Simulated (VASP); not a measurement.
What PBE and r²SCAN cost for KGa

The system is a crystal of composition KGa. A run at the r²SCAN level (2 atoms, 7×7×7 k mesh) needed 66 s in VASP, with 1 MPI rank on an Intel Xeon Platinum 8488C (Sapphire Rapids).

Starting cell: 2 atoms, space group Fm-3m, edges of 4.936 Å, angles of 60°, 42.51 Å³ per atom. Relaxation of cell and atoms, computed with VASP 6.6.1. Settings: plane waves to 600 eV with PAW (Ga_d, K_sv); a 14×14×14 k mesh; no spin polarisation. PBE took 3.3 min with 1 MPI rank on an AMD EPYC 9R45 (Zen 5). Result: relaxed volume 42.03 Å³/atom, no gap.

Another cell: 2 atoms, space group Fm-3m, edges of 4.263 Å, angles of 60°, 27.40 Å³ per atom. Single point, computed with VASP 6.6.1. Settings: plane waves to 550 eV with PAW (Ga_d, K_sv); a 7×7×7 k mesh; no spin polarisation. r²SCAN took 66 s with 1 MPI rank on an Intel Xeon Platinum 8488C (Sapphire Rapids). Result: no gap, pressure 10.1 GPa.

The time of r²SCAN includes a first step with PBE, which took 14 s.

Each step of the r²SCAN run was launched with:
    mpirun -np 1 vasp_std > vasp.out

Each time is the wall time of a single run on a host shared with other jobs, which makes it rough. Results belong to these settings; their convergence is not shown here.
